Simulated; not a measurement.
Timings for C2H6BO: PBE, CCSD(T) and more

C2H6BO (SMILES BC(=C)[OH2+]) has 10 atoms, and is taken here with a charge of +1 and with spin multiplicity 1. A run at the CCSD(T)/def2-TZVPP level (208 basis functions) took 53 s, on 2 threads of an AMD EPYC 7B13 (Zen 3).

Neighbour distances include: C–O 1.51 Å, C–C 1.32 Å, B–C 1.53 Å, O–H 0.97 to 0.98 Å. Single points, computed with an electronic-structure code. Settings: def2-TZVPP (208 functions). Each run used 2 threads of an AMD EPYC 7B13 (Zen 3).

Method     Energy (hartree)  Correlation energy (hartree)  HOMO–LUMO gap (eV)  Wall time  Notes
PBE-D4     −179.38107        –                             –                   1.7 s
r²SCAN-D4  −179.50671        –                             –                   3.1 s
B3LYP-D4   −179.63293        –                             –                   2.0 s
PBE0-D4    −179.39849        –                             6.67                2.2 s
ωB97M-V    −179.53127        –                             –                   6.0 s
CCSD(T)    −179.23934        −0.71337                      –                   53 s       4 frozen orbitals

On like hardware and at like settings, r²SCAN-D4 took about 1.8 times as long as PBE-D4, ωB97M-V about 3.5 times and CCSD(T) about 31 times.

The CCSD(T) run was launched with:
    dft run in.yaml --threads 2 --pin off --events-out ev --progress --plain --max-ram 4352MiB

Each time is the wall time of a single run on a host shared with other jobs, which makes it rough. The times of the program are those of a development build of December 2026. Unless noted, its times include a search for a lower state from other starts. The results hold for the settings shown, and need not be converged.
